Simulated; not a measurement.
# B7H7: results and run times by method

B7H7 has 14 atoms, and is taken here as neutral and with spin multiplicity 1. A run at the CCSD(T)/def2-SVPD level (196 basis functions) took 86 s, on 4 threads of an Arm Neoverse V1, building on an earlier run.

Neighbour distances: B–B 1.62 to 1.87 Å, B–H 1.20 to 1.21 Å. Single points, run with an electronic-structure code. Settings: no search from other starts. Hardware for each run: 4 threads of an Arm Neoverse V1.
- PBE-D4 (def2-TZVPD, 322 functions; started from an earlier run): 6.0 s; energy −177.83764 hartree, HOMO–LUMO gap 0.25 eV
- PBE0-D4 (def2-TZVPD, 322 functions): 8.0 s; energy −177.87381 hartree, HOMO–LUMO gap 1.95 eV
- PBE-QIDH (def2-TZVPD, 322 functions; 7 frozen orbitals; started from an earlier run): 18 s; energy −177.81763 hartree
- CCSD(T) (def2-SVPD, 196 functions; 7 frozen orbitals; started from an earlier run): 86 s; energy −177.32253 hartree, correlation energy −0.78800 hartree

No ratio to PBE-D4/def2-TZVPD is drawn for PBE0-D4/def2-TZVPD, PBE-QIDH/def2-TZVPD or CCSD(T)/def2-SVPD, because of different settings or a start from an earlier run.

The CCSD(T)/def2-SVPD run was launched with `dft run in.yaml --threads 4 --pin off --events-out ev --progress --plain --max-ram 4787MiB`.

Times are wall-clock times, each measured once on a shared host, where other jobs can slow it. The times of the program are those of a development build of December 2026. The results hold for the settings shown, and need not be converged.
